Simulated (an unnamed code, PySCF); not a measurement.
# The cost of calculations on Al2Cl6

Al2Cl6 has 8 atoms, and is taken here as neutral and with spin multiplicity 1. A run at the CCSD(T)/def2-SVP level (144 basis functions) finished in 16 s in the unnamed code, on 4 threads of an Arm Neoverse V1, building on an earlier run.

Neighbour distances: Al–Cl 2.09 to 2.29 Å. Single points, computed with the unnamed code. Settings: no search from other starts; started from an earlier run. Each run used 4 threads of an Arm Neoverse V1.

| Method | Basis | Energy (hartree) | Correlation energy (hartree) | HOMO–LUMO gap (eV) | Dipole (D) | Wall time | Notes |
| --- | --- | --- | --- | --- | --- | --- | --- |
| PBE-D4 | def2-TZVP (296 functions) | −3245.24574 | – | 6.09 | 0.10 | 6.0 s | also forces |
| B97M-V | def2-TZVP (296 functions) | −3245.81118 | – | 6.99 | – | 17 s |  |
| r²SCAN-D4 | def2-TZVP (296 functions) | −3246.41817 | – | 6.94 | – | 11 s |  |
| PBE0-D4 | def2-TZVP (296 functions) | −3245.51716 | – | 8.39 | – | 15 s |  |
| r²SCAN0-D4 | def2-TZVP (296 functions) | −3246.39247 | – | 8.91 | – | 18 s |  |
| B2PLYP | def2-TZVP (296 functions) | −3245.62507 | – | – | – | 16 s | 40 frozen orbitals |
| MP2 | def2-TZVP (296 functions) | −3242.66962 | −1.25258 | – | – | 9.0 s | 40 frozen orbitals |
| RPA@PBE | def2-TZVP (296 functions) | −3243.36948 | −2.04748 | – | – | 11 s | 40 frozen orbitals |
| CCSD(T) | def2-SVP (144 functions) | −3241.30910 | −1.00062 | – | – | 16 s | 40 frozen orbitals |

No ratio to PBE-D4/def2-TZVP is drawn for the higher levels, since the runs differ in settings.

Another geometry was used too. Neighbour distances: Al–Cl 2.07 to 2.27 Å. Single points, run with PySCF 2.14.0. Settings: density fitting. Each one ran with 8 threads of an Arm Neoverse N1.

| Method | Basis | Energy (hartree) | Correlation energy (hartree) | HOMO–LUMO gap (eV) | Notes |
| --- | --- | --- | --- | --- | --- |
| PBE-D4 | def2-TZVPP (336 functions) | −3245.24592 | – | 6.24 |  |
| r²SCAN-D4 | def2-TZVPP (336 functions) | −3246.41964 | – | 7.10 |  |
| B3LYP-D4 | def2-TZVPP (336 functions) | −3246.78199 | – | 8.00 |  |
| PBE-QIDH | def2-TZVPP (336 functions) | −3244.84078 | – | – | 40 frozen orbitals |
| MP2 | def2-TZVPP (336 functions) | −3242.69289 | −1.27535 | – | 40 frozen orbitals |
| CCSD(T) | def2-SVP (144 functions) | −3241.31127 | −1.00424 | – | 40 frozen orbitals |

The CCSD(T)/def2-SVP (unnamed code) run was launched with `dft run in.yaml --threads 4 --pin off --events-out ev --progress --plain --max-ram 4787MiB`.

Each time is the wall time of a single run on a host shared with other jobs, which makes it rough. The times of the unnamed code are those of a development build of December 2026. Results belong to these settings; their convergence is not shown here.
